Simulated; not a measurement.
# The cost of calculations on MoAl31P32

The system is a supercell of composition MoAl31P32 with a charge of +1 per cell. A run at the HSE06 level (64 atoms, 1×1×1 shifted k mesh) finished in 4.7 min, on 7 threads of an Arm Neoverse V2.

Cell: 64 atoms, edges of 10.940 Å, angles of 90°, 20.46 Å³ per atom. Single point with forces, populations and analysis of states, computed with an electronic-structure code. Settings: plane waves to 420 eV with PAW; a 1×1×1 shifted k mesh; no spin polarisation; symmetry off. HSE06 took 4.7 min on 7 threads of an Arm Neoverse V2. Result: gap 1.06 eV, largest force 0.328 eV/Å.

Starting cell: 64 atoms, edges of 10.940 Å, angles of 90°, 20.46 Å³ per atom. Its atoms' positions may differ from those above. Relaxation of the atoms, run with an electronic-structure code. Further output: populations. Settings: plane waves to 420 eV with PAW; a 1×1×1 shifted k mesh; no spin polarisation; symmetry off. PBEsol took 32 s on 7 threads of an Arm Neoverse V2. Result: no gap.

The HSE06 run was launched with `dft run in.yaml --threads 7 --pin off --max-ram 13300MiB --runs-dir r --events-out ev --progress --plain`.

Times are wall-clock times, each measured once on a host shared with other jobs, which makes it rough. The program was a development build of December 2026, and later builds may differ in speed. Gaps lie between the cell's highest filled and lowest empty level on the k mesh. The 1×1×1 mesh is coarse, and a denser one would cost more. The results hold for the settings shown, and need not be converged.
